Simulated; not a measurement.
# What PBE and HSE06 cost for Ga15As17

The system is a supercell of composition Ga15As17 with a charge of +1 per cell. A run at the HSE06 level (32 atoms, 1×1×1 shifted k mesh) needed 2.1 min, on one NVIDIA H100 GPU and 2 threads of an AMD EPYC 7R13 (Zen 3), building on an earlier run.

Cell: 32 atoms, edges of 9.812 Å, angles of 109.5°, 22.72 Å³ per atom. Single points with forces, computed with an electronic-structure code. Settings: a 1×1×1 shifted k mesh; spin-polarised; total moment held. Each run used one NVIDIA H100 GPU and 2 threads of an AMD EPYC 7R13 (Zen 3).

| Method | Basis | Gap (eV) | Largest force (eV/Å) | Net moment (μB) | Wall time | Notes |
| --- | --- | --- | --- | --- | --- | --- |
| PBE | PAW (an earlier set), 550 eV | 0.17 | 0.013 | 1.00 | 14 s |  |
| r²SCAN | PAW (an earlier set), 500 eV | 0.35 | 0.041 | 1.00 | 12 s |  |
| HSE06 | PAW (an earlier set), 420 eV | – | 0.055 | – | 2.1 min | started from an earlier run; also populations, field gradients and analysis of states |

No ratio to PBE is drawn for r²SCAN or HSE06, since the runs differ in settings. At one k point in this cell, the results of HSE06 may be off.

Another structure of this composition, at the start: 32 atoms, edges of 9.814 Å, angles of 109.5°, 22.74 Å³ per atom. Relaxation of the atoms, run with an electronic-structure code. Further output: populations and fields on a grid. Settings: plane waves to 500 eV with PAW; a 2×2×2 shifted k mesh; spin-polarised. r²SCAN took 8.6 min on 8 threads of an Arm Neoverse V1. Result: no gap, net moment 0.50 μB.

The r²SCAN (relaxation) run was launched with `dft run input.yaml --threads 8 --pin off --max-ram 20480MiB --backend cpu --events-out ev --progress --plain --runs-dir out`.

Times are wall-clock times, each measured once on a host shared with other jobs, which makes it rough. Other jobs may have used the GPU too. The program was a development build of December 2026, and later builds may differ in speed. With spin, its times can include a search for a lower state. Gaps lie between the cell's highest filled and lowest empty level on the k mesh. The 1×1×1 mesh is coarse, and a denser one would cost more. Some runs may not have reached the lowest state. Results belong to these settings; their convergence is not shown here.
